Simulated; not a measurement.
# How long does r²SCAN take for In2H4O2F2?

In2H4O2F2 has 10 atoms, and is taken here as neutral and with spin multiplicity 1. A run at the r²SCAN-D4/def2-SVP level (128 basis functions) finished in 3.0 s, on 2 threads of an Arm Neoverse V2. Every run below took under ten seconds.

Neighbour distances: In–F 2.34 to 2.42 Å, O–H 0.96 to 0.97 Å. No bond of normal length joins InF2, In, H2O and H2O, which come within 1.86 Å. Single points, computed with an electronic-structure code. Hardware for each run: 2 threads of an Arm Neoverse V2.
- r²SCAN-D4 (def2-SVP, 128 functions; no search from other starts; core potential): 3.0 s; energy −732.68317 hartree, HOMO–LUMO gap 4.14 eV
- HF (STO-3G, 78 functions): 1.4 s; energy −11711.68436 hartree

No ratio is drawn from the two times, since the runs differ in settings.

The r²SCAN-D4/def2-SVP run was launched with `dft run input.yaml --threads 2 --pin off --max-ram 6090MiB --events-out events.jsonl --progress --plain --runs-dir runs`.

Times are wall-clock times, each measured once on a host shared with other jobs, which makes it rough. The times of the program are those of a development build of December 2026. Unless noted, its times include a search for a lower state from other starts. The results hold for the settings shown, and need not be converged.
